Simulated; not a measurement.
# Pb4SeS3: results and run times by method

The system is a crystal of composition Pb4SeS3. A run at the HSE06 level (8 atoms, 6×6×4 k mesh) finished in 13 min, on 4 threads of an Intel Xeon Platinum 8488C (Sapphire Rapids).

Cell: 8 atoms, space group C2/m, edges of 4.209, 7.291 and 7.289 Å, angles of 99.6°, 90° and 106.8°, 26.36 Å³ per atom. Single points with forces, stress and bands on a path, run with an electronic-structure code. Settings: plane waves to 420 eV with PAW; no spin polarisation.

| Method | k mesh | Gap (eV) | Pressure (GPa) | Largest force (eV/Å) | Wall time | Hardware | Notes |
| --- | --- | --- | --- | --- | --- | --- | --- |
| PBEsol | 10×10×6 | 0.19 | 0.0 | 0.001 | 50 s | 4 threads, Intel Xeon at 2.7 GHz |  |
| HSE06 | 6×6×4 | 0.71 | 2.0 | 0.016 | 13 min | 4 threads, Intel Xeon Platinum 8488C (Sapphire Rapids) | also fields on a grid |

No cost ratio is given, since the runs differ in hardware and settings.

The HSE06 run was launched with `dft run input.yaml --threads 4 --pin off --max-ram 10240MiB --backend cpu --events-out ev --progress --plain --runs-dir out`.

Times are wall-clock times, each measured once on a host shared with other jobs, which makes it rough. The times of the program are those of a development build of December 2026. Gaps are read on the k mesh, which can miss the band edges. Results belong to these settings; their convergence is not shown here.
